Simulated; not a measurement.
# Timings for Co2Si2: PBE, PBE0 and more

Co2Si2 has 4 atoms, and is taken here with a charge of +1 and with spin multiplicity 2. A run at the PBE0-D4/def2-TZVP level (164 basis functions) took 29 s, on 4 threads of an Arm Neoverse V2.

Neighbour distances: Co–Co 2.19 Å, Co–Si 2.15 Å, Si–Si 2.51 Å. Single points, run with an electronic-structure code. Settings: def2-TZVP (164 functions); unrestricted; no search from other starts. Hardware for each run: 4 threads of an Arm Neoverse V2.

| Method | Energy (hartree) | Wall time | Notes |
| --- | --- | --- | --- |
| PBE-D4 | −3343.58229 | 24 s | started from an earlier run |
| r²SCAN-D4 | −3344.20626 | 52 s | started from an earlier run |
| PBE0-D4 | −3343.52742 | 29 s |  |

No ratio to PBE-D4 is drawn for r²SCAN-D4 or PBE0-D4, because of different settings or a start from an earlier run. ⟨S²⟩ of the unrestricted determinant reaches 2.14, against 0.75 for a pure spin state.

The PBE0-D4 run was launched with `dft run in.yaml --threads 4 --pin off --events-out ev --progress --plain --max-ram 4787MiB`.

Times are wall-clock times, each measured once on a shared host, where other jobs can slow it. The times of the program are those of a development build of December 2026. Results belong to these settings; their convergence is not shown here.
